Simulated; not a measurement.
# How long does CCSD(T) take for CH6AlBGe?

CH6AlBGe has 10 atoms, and is taken here as neutral and with spin multiplicity 1. A run at the CCSD(T)/def2-SVP level (108 basis functions) finished in 5.4 s, on 2 threads of an Intel Xeon 6975P-C (Granite Rapids). Every run below took under ten seconds.

Neighbour distances include: Ge–C 2.09 Å, B–Ge 2.01 Å, Al–C 2.08 Å, Al–B 2.15 Å. Single points, run with an electronic-structure code. Each run used 2 threads of an Intel Xeon 6975P-C (Granite Rapids).

| Method | Basis | Energy (hartree) | Correlation energy (hartree) | Wall time | Notes |
| --- | --- | --- | --- | --- | --- |
| MP2 | def2-TZVPP (236 functions) | −2383.91962 | −0.62214 | 5.4 s | 16 frozen orbitals |
| CCSD(T) | def2-SVP (108 functions) | −2383.47076 | −0.59183 | 5.4 s | 16 frozen orbitals |

No cost ratio is given, since the runs differ in settings.

Another geometry was used too. Neighbour distances include: Ge–C 2.08 Å, B–Ge 2.02 Å, Al–C 2.09 Å, Al–B 2.22 Å. Single point, run with an electronic-structure code. Settings: def2-SVP (108 functions); no search from other starts. r²SCAN-D4 took 1.1 s on 2 threads of an Intel Xeon 6975P-C (Granite Rapids). Result: energy −2385.48851 hartree, HOMO–LUMO gap 2.14 eV.

The CCSD(T)/def2-SVP run was launched with `dft run input.yaml --threads 2 --pin off --max-ram 4350MiB --events-out events.jsonl --progress --plain --runs-dir runs`.

Each time is the wall time of a single run on a shared host, where other jobs can slow it. The times of the program are those of a development build of December 2026. Unless noted, its times include a search for a lower state from other starts. The results hold for the settings shown, and need not be converged.
